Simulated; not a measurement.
# How long does CCSD(T) take for CH2OSbSi?

CH2OSbSi (SMILES O=[Si]1[CH2][Sb]1) has 6 atoms, and is taken here as neutral and with spin multiplicity 2. A run at the CCSD(T)/def2-SVP level (82 basis functions) finished in 36 s, on 1 thread of an Arm Neoverse V2.

Neighbour distances include: Si–Sb 2.49 Å, C–Sb 2.32 Å, Si–O 1.53 Å, Si–C 1.83 Å. Single points, run with an electronic-structure code. Settings: unrestricted; core potential. Each run used 1 thread of an Arm Neoverse V2.

| Method | Basis | Energy (hartree) | Correlation energy (hartree) | Wall time | Notes |
| --- | --- | --- | --- | --- | --- |
| MP2 | def2-TZVPP (182 functions) | −642.95578 | −0.84279 | 34 s | 11 frozen orbitals |
| CCSD(T) | def2-SVP (82 functions) | −642.41092 | −0.55915 | 36 s | 11 frozen orbitals |

No cost ratio is given, since the runs differ in settings.

Another geometry was used too. Neighbour distances include: Si–Sb 2.55 Å, C–Sb 2.29 Å, Si–O 1.52 Å, Si–C 1.87 Å. Single point, computed with an electronic-structure code. Settings: def2-SVP (82 functions); unrestricted; no search from other starts; core potential. r²SCAN-D4 took 6.6 s on 1 thread of an Arm Neoverse V2. Result: energy −644.06647 hartree.

The CCSD(T)/def2-SVP run was launched with `dft run input.yaml --threads 1 --pin off --max-ram 2610MiB --events-out events.jsonl --progress --plain --runs-dir runs`.

Times are wall-clock times, each measured once on a shared host, where other jobs can slow it. The times of the program are those of a development build of December 2026. Unless noted, its times include a search for a lower state from other starts. The results hold for the settings shown, and need not be converged.
